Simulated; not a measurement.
# The cost of calculations on La2Zr6O15

The system is a periodic cell of composition La2Zr6O15. A relaxation of cell and atoms at the r²SCAN level (23 atoms, 2×4×4 k mesh) took 5.1 min, on 8 threads of an AMD EPYC 7R43 (Zen 3). Every run below took under ten minutes.

Starting cell: 23 atoms, space group P2, edges of 10.124, 5.062 and 5.203 Å, angles of 90°, 11.59 Å³ per atom. Relaxations of cell and atoms, computed with an electronic-structure code. Settings: a 2×4×4 k mesh; no spin polarisation.

| Method | Basis | Relaxed volume (Å³/atom) | Gap (eV) | Wall time | Hardware |
| --- | --- | --- | --- | --- | --- |
| PBE | PAW (an earlier set), 420 eV | 12.95 | 3.46 | 1.8 min | 8 threads, Intel Xeon 6975P-C (Granite Rapids) |
| PBEsol | PAW (an earlier set), 420 eV | 12.30 | 3.36 | 67 s | 8 threads, Intel Xeon 6975P-C (Granite Rapids) |
| r²SCAN | PAW (an earlier set), 500 eV | 12.59 | 3.81 | 5.1 min | 8 threads, AMD EPYC 7R43 (Zen 3) |

No ratio to PBE is drawn for r²SCAN, since the runs differ in hardware and settings.

The r²SCAN run was launched with `dft run input.yaml --threads 8 --pin off --max-ram 24576MiB --backend cpu --events-out ev --progress --plain --runs-dir out`.

Times are wall-clock times, each measured once on a shared host, where other jobs can slow it. The times of the program are those of a development build of December 2026. Gaps are read on the k mesh, which can miss the band edges. Results belong to these settings; their convergence is not shown here.
